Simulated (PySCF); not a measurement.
# CO3Pm at 2 levels of theory: results, times and hardware

CO3Pm has 5 atoms, and is taken here with a charge of +1 and with spin multiplicity 1. A run at the ωB97X level (89 basis functions) finished in 4.8 s in PySCF, on 2 threads of an Arm Neoverse V1, building on an earlier run. Every run below took under ten seconds.

Neighbour distances: Pm–O 2.06 Å, Pm–C 2.58 Å, C–O 1.17 to 1.38 Å. Single points with forces, computed with PySCF 2.14.0. Settings: Pm lcecp-1-SVP with ECP50, O def2-SVP, C def2-SVP (89 functions); density fitting; 4 f electrons in the core, outside the multiplicity; started from an earlier run. Hardware for each run: 2 threads of an Arm Neoverse V1.

| Method | Energy (hartree) | HOMO–LUMO gap (eV) | Wall time |
| --- | --- | --- | --- |
| r²SCAN | −297.41775 | 3.05 | 5.6 s |
| ωB97X | −297.45676 | 8.91 | 4.8 s |

No cost ratio is given, because of a start from an earlier run.

The ωB97X run was launched with `OMP_NUM_THREADS=2 python run.py`.

Each time is the wall time of a single run on a host shared with other jobs, which makes it rough. Results belong to these settings; their convergence is not shown here.
